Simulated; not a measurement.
What r²SCAN and HSE06 cost for Si27C26As

The system is a supercell of composition Si27C26As. A run at the HSE06 level (54 atoms, 1×1×1 shifted k mesh) finished in 1.8 min, on 8 threads of an Intel Xeon Platinum 8259CL (Cascade Lake), building on an earlier run.

Cell: 54 atoms, edges of 9.291 Å, angles of 60°, 10.50 Å³ per atom. Single points with forces, run with an electronic-structure code. Settings: spin-polarised; total moment held. Each one ran with 8 threads of an Intel Xeon Platinum 8259CL (Cascade Lake).

Method  Basis                         k mesh         Gap (eV)  Largest force (eV/Å)  Net moment (μB)  Wall time  Notes
r²SCAN  PAW (an earlier set), 500 eV  2×2×2 shifted  none      0.244                 1.00             67 s
HSE06   PAW (an earlier set), 420 eV  1×1×1 shifted  –         0.491                 –                1.8 min    started from an earlier run; also populations, field gradients and analysis of states

No ratio is drawn from the two times, since the runs differ in settings. At one k point in this cell, the results of HSE06 may be off.

The HSE06 run was launched with:
    dft run input.yaml --threads 8 --pin off --max-ram 18841MiB --backend cpu --events-out ev --progress --plain --runs-dir out

Times are wall-clock times, each measured once on a host shared with other jobs, which makes it rough. The program was a development build of December 2026, and later builds may differ in speed. With spin, its times can include a search for a lower state. The 1×1×1 mesh is coarse, and a denser one would cost more. Results belong to these settings; their convergence is not shown here.
